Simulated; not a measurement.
# Timings for Al49O71: PBEsol and HSE06

The system is a supercell of composition Al49O71 with a charge of +3 per cell. A run at the HSE06 level (120 atoms, 1×1×1 shifted k mesh) needed 21 s, on one NVIDIA GB200 GPU and 8 threads of an Arm Neoverse V2.

Cell: 120 atoms, edges of 9.548, 9.548 and 13.014 Å, angles of 90°, 90° and 120°, 8.56 Å³ per atom. Single point with forces, populations and analysis of states, run with an electronic-structure code. Settings: plane waves to 420 eV with PAW; a 1×1×1 shifted k mesh; no spin polarisation; symmetry off. HSE06 took 21 s on one NVIDIA GB200 GPU and 8 threads of an Arm Neoverse V2. Result: gap 5.28 eV, largest force 0.205 eV/Å.

Starting cell: 120 atoms, edges of 9.548, 9.548 and 13.014 Å, angles of 90°, 90° and 120°, 8.56 Å³ per atom. Its atoms' positions may differ from those above. Relaxation of the atoms, computed with an electronic-structure code. Further output: populations. Settings: plane waves to 420 eV with PAW; a 1×1×1 shifted k mesh; no spin polarisation; symmetry off. PBEsol took 15 s on one NVIDIA GB200 GPU and 8 threads of an Arm Neoverse V2. Result: gap 4.08 eV.

The HSE06 run was launched with `dft run in.yaml --threads 8 --pin off --max-ram 118750MiB --runs-dir r --events-out ev --progress --plain --backend cuda --devices 0, --max-vram 170GiB`.

Each time is the wall time of a single run on a host shared with other jobs, which makes it rough. Other jobs may have used the GPU too. The program was a development build of December 2026, and later builds may differ in speed. Gaps lie between the cell's highest filled and lowest empty level on the k mesh. The 1×1×1 mesh is coarse, and a denser one would cost more. Results belong to these settings; their convergence is not shown here.
